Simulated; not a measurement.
# How long does CCSD(T) take for GaSi2H4?

GaSi2H4 (SMILES [SiH2-][Ga+][SiH2-]) has 7 atoms, and is taken here with a charge of −1 and with spin multiplicity 1. A run at the CCSD(T)/def2-SVPD level (118 basis functions) needed 8.4 s, on 2 threads of an Intel Xeon Platinum 8259CL (Cascade Lake). Every run below took under ten seconds.

Neighbour distances: Ga–Si 2.36 Å, Si–H 1.53 to 1.54 Å. Single points, computed with an electronic-structure code. Each run used 2 threads of an Intel Xeon Platinum 8259CL (Cascade Lake).

| Method | Basis | Energy (hartree) | Correlation energy (hartree) | HOMO–LUMO gap (eV) | Wall time | Notes |
| --- | --- | --- | --- | --- | --- | --- |
| PBE0 | def2-TZVPD (176 functions) | −2505.76018 | – | 3.49 | 5.1 s | also forces |
| MP2 | def2-TZVPPD (218 functions) | −2503.90388 | −0.48739 | – | 5.7 s | 19 frozen orbitals |
| CCSD(T) | def2-SVPD (118 functions) | −2503.46424 | −0.49417 | – | 8.4 s | 19 frozen orbitals |

No ratio to PBE0/def2-TZVPD is drawn for MP2/def2-TZVPPD or CCSD(T)/def2-SVPD, since the runs differ in settings.

Another geometry was used too. Neighbour distances: Ga–Si 2.36 to 2.37 Å, Si–H 1.51 to 1.57 Å. Single point, run with an electronic-structure code. Settings: def2-SVPD (118 functions); no search from other starts. r²SCAN-D4 took 2.0 s on 2 threads of an Intel Xeon Platinum 8259CL (Cascade Lake). Result: energy −2505.74950 hartree, HOMO–LUMO gap 1.88 eV.

The CCSD(T)/def2-SVPD run was launched with `dft run input.yaml --threads 2 --pin off --max-ram 4350MiB --events-out events.jsonl --progress --plain --runs-dir runs`.

Times are wall-clock times, each measured once on a host shared with other jobs, which makes it rough. The program was a development build of December 2026, and later builds may differ in speed. Unless noted, its times include a search for a lower state from other starts. The results hold for the settings shown, and need not be converged.
